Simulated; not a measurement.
# What LDA and HSE06 cost for LiMo18S36

The system is a supercell of composition LiMo18S36 with a charge of +1 per cell. A run at the HSE06 level (55 atoms, 1×1×1 shifted k mesh) finished in 27 s, on one NVIDIA H100 GPU and 2 threads of an AMD EPYC 7R13 (Zen 3). Every run below took under a minute.

Cell: 55 atoms, edges of 9.367, 9.367 and 12.083 Å, angles of 90°, 90° and 120°, 16.69 Å³ per atom. Single points with forces, computed with an electronic-structure code. Settings: a 1×1×1 shifted k mesh; no spin polarisation. Each one ran with one NVIDIA H100 GPU and 2 threads of an AMD EPYC 7R13 (Zen 3).
- LDA (plane waves to 420 eV with PAW (an earlier set)): 4.4 s; gap 1.57 eV, largest force 0.397 eV/Å
- PBEsol (plane waves to 420 eV with PAW (an earlier set)): 5.0 s; gap 1.60 eV, largest force 0.243 eV/Å
- r²SCAN (plane waves to 500 eV with PAW (an earlier set)): 5.5 s; gap 1.77 eV, largest force 0.225 eV/Å
- HSE06 (plane waves to 420 eV with PAW (an earlier set)): 27 s; largest force 0.574 eV/Å

No ratio to LDA is drawn for r²SCAN or HSE06, because of different settings or a GPU on a shared host. At one k point in this cell, the results of HSE06 may be off.

Each time is the wall time of a single run on a shared host, where other jobs can slow it. Other jobs may have used the GPU too. The program was a development build of December 2026, and later builds may differ in speed. Gaps lie between the cell's highest filled and lowest empty level on the k mesh. The 1×1×1 mesh is coarse, and a denser one would cost more. Results belong to these settings; their convergence is not shown here.
